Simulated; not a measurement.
How long does r²SCAN take for LaAg4O2?

The system is a crystal of composition LaAg4O2. A run at the r²SCAN level (7 atoms, 8×8×6 k mesh) took 2.4 min, on 1 thread of an AMD EPYC 7R43 (Zen 3). Every run below took under five minutes.

Cell: 7 atoms, space group C2/m, edges of 4.802, 4.802 and 6.311 Å, angles of 97.3°, 97.3° and 107.2°, 19.40 Å³ per atom. Single points with forces and stress, run with an electronic-structure code. Settings: an 8×8×6 k mesh; no spin polarisation. Each run used 1 thread of an AMD EPYC 7R43 (Zen 3).

Method  Basis        Gap (eV)  Pressure (GPa)  Largest force (eV/Å)  Wall time  Notes
PBE     PAW, 420 eV  none      0.0             0.001                 4.5 min    also bands on a path, DOS, Bader charges, populations and fields on a grid
r²SCAN  PAW, 500 eV  none      −2.4            0.027                 2.4 min

No ratio is drawn from the two times, since the runs differ in settings.

The r²SCAN run was launched with:
    dft run input.yaml --threads 1 --pin off --max-ram 2560MiB --backend cpu --events-out ev --progress --plain --runs-dir out

Each time is the wall time of a single run on a shared host, where other jobs can slow it. The times of the program are those of a development build of December 2026. Results belong to these settings; their convergence is not shown here.
